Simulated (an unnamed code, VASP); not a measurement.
# Mg64Si31Se at 2 levels of theory: results, times and hardware

The system is a supercell of composition Mg64Si31Se with a charge of +2 per cell. A run at the HSE06 level (96 atoms, 1×1×1 shifted k mesh) finished in 37 s in the unnamed code, on one NVIDIA GB200 GPU and 8 threads of an Arm Neoverse V2.

Cell: 96 atoms, edges of 12.649 Å, angles of 90°, 21.08 Å³ per atom. Single point with forces, populations and analysis of states, run with the unnamed code. Settings: plane waves to 420 eV with PAW; a 1×1×1 shifted k mesh; no spin polarisation; symmetry off. HSE06 took 37 s on one NVIDIA GB200 GPU and 8 threads of an Arm Neoverse V2. Result: gap 1.00 eV, largest force 0.060 eV/Å.

The cell is the same as above. Single point with forces, stress and fields on a grid, computed with VASP 6.6.1. Settings: plane waves to 520 eV with PAW (Mg, Se, Si); a 1×1×1 shifted k mesh; no spin polarisation; symmetry off. PBEsol result: largest force 0.041 eV/Å.

The HSE06 run was launched with `dft run in.yaml --threads 8 --pin off --max-ram 118750MiB --runs-dir r --events-out ev --progress --plain --backend cuda --devices 0, --max-vram 170GiB`.

Times are wall-clock times, each measured once on a host shared with other jobs, which makes it rough. Other jobs may have used the GPU too. The unnamed code was a development build of December 2026, and later builds may differ in speed. Gaps lie between the cell's highest filled and lowest empty level on the k mesh. Results belong to these settings; their convergence is not shown here.
